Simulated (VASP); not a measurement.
# How long does r²SCAN take for KBr?

The system is a periodic cell of composition KBr. A run at the r²SCAN level (2 atoms, 3×3×3 k mesh) took 36 s in VASP, with 1 MPI rank on an AMD EPYC (Zen 5). Every run below took under a minute.

Cell: 2 atoms, edges of 4.667 Å, angles of 60°, 35.94 Å³ per atom. Single points with forces and stress, run with VASP 6.6.1. Settings: a 3×3×3 k mesh; no spin polarisation.
- PBE (plane waves to 500 eV with PAW (Br, K_sv)): 16 s with 1 MPI rank on an Intel Xeon Platinum 8259CL (Cascade Lake); gap 4.43 eV, pressure 0.8 GPa, largest force 0.025 eV/Å
- r²SCAN (plane waves to 550 eV with PAW (Br, K_sv)): 36 s with 1 MPI rank on an AMD EPYC (Zen 5); gap 5.08 eV, pressure 0.1 GPa, largest force 0.027 eV/Å

No ratio is drawn from the two times, since the runs differ in hardware and settings. The time of r²SCAN includes a first step with PBE, which took 7.5 s.

Each step of the r²SCAN run was launched with `mpirun -np 1 vasp_std > vasp.out`.

Each time is the wall time of a single run on a host shared with other jobs, which makes it rough. Gaps are read on the k mesh, which can miss the band edges. Results belong to these settings; their convergence is not shown here.
